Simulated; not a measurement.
# How long does B3LYP take for CH6F2GeOSi?

CH6F2GeOSi has 12 atoms, and is taken here with a charge of +1 and with spin multiplicity 2. A run at the B3LYP/x2c-TZVPPall level (298 basis functions) took 37 s, on 4 threads of an Arm Neoverse V1. Every run below took under five minutes.

Neighbour distances include: Ge–Si 2.36 Å, Si–F 1.59 Å, Si–O 1.61 Å, C–O 1.42 Å. Single point, computed with an electronic-structure code. Settings: aug-cc-pVTZ (431 functions); restricted open-shell. B97M-V took 4.2 min on 4 threads of an Arm Neoverse V1. Result: energy −2682.52623 hartree.

Another geometry was used too. Neighbour distances include: Ge–Si 2.39 Å, Si–F 1.57 to 1.59 Å, Si–O 1.55 Å, C–O 1.47 Å. The geometry need not be a minimum. Single point, run with an electronic-structure code. Settings: x2c-TZVPPall (298 functions); unrestricted. B3LYP took 37 s on 4 threads of an Arm Neoverse V1. Result: energy −2705.78366 hartree.

The B3LYP/x2c-TZVPPall run was launched with `dft run in.yaml --threads 4 --pin off --events-out ev --progress --plain --max-ram 11315MiB`.

Each time is the wall time of a single run on a host shared with other jobs, which makes it rough. The program was a development build of December 2026, and later builds may differ in speed. Unless noted, its times include a search for a lower state from other starts. Results belong to these settings; their convergence is not shown here.
